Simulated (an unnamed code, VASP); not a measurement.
# Pb32Te33: PBEsol and HSE06

The system is a supercell of composition Pb32Te33. A run at the HSE06 level (65 atoms, 1×1×1 shifted k mesh) finished in 68 s in the unnamed code, on one NVIDIA GB200 GPU and 8 threads of an Arm Neoverse V2.

Cell: 65 atoms, edges of 12.880 Å, angles of 90°, 32.87 Å³ per atom. Single point with forces, populations and analysis of states, computed with the unnamed code. Settings: plane waves to 420 eV with PAW; a 1×1×1 shifted k mesh; no spin polarisation; symmetry off. HSE06 took 68 s on one NVIDIA GB200 GPU and 8 threads of an Arm Neoverse V2. Result: largest force 0.426 eV/Å.

At one k point in this cell, the results of HSE06 may be off.

The cell is the same as above. Single point with forces and stress, run with VASP 6.6.1. Settings: plane waves to 400 eV with PAW (Pb_d, Te); a 1×1×1 shifted k mesh; no spin polarisation; symmetry off. Result: gap 0.86 eV, pressure 1.3 GPa, largest force 0.071 eV/Å.

The HSE06 run was launched with `dft run in.yaml --threads 8 --pin off --max-ram 118750MiB --runs-dir r --events-out ev --progress --plain --backend cuda --devices 0, --max-vram 170GiB`.

Each time is the wall time of a single run on a shared host, where other jobs can slow it. Other jobs may have used the GPU too. The unnamed code was a development build of December 2026, and later builds may differ in speed. Gaps lie between the cell's highest filled and lowest empty level on the k mesh. Results belong to these settings; their convergence is not shown here.
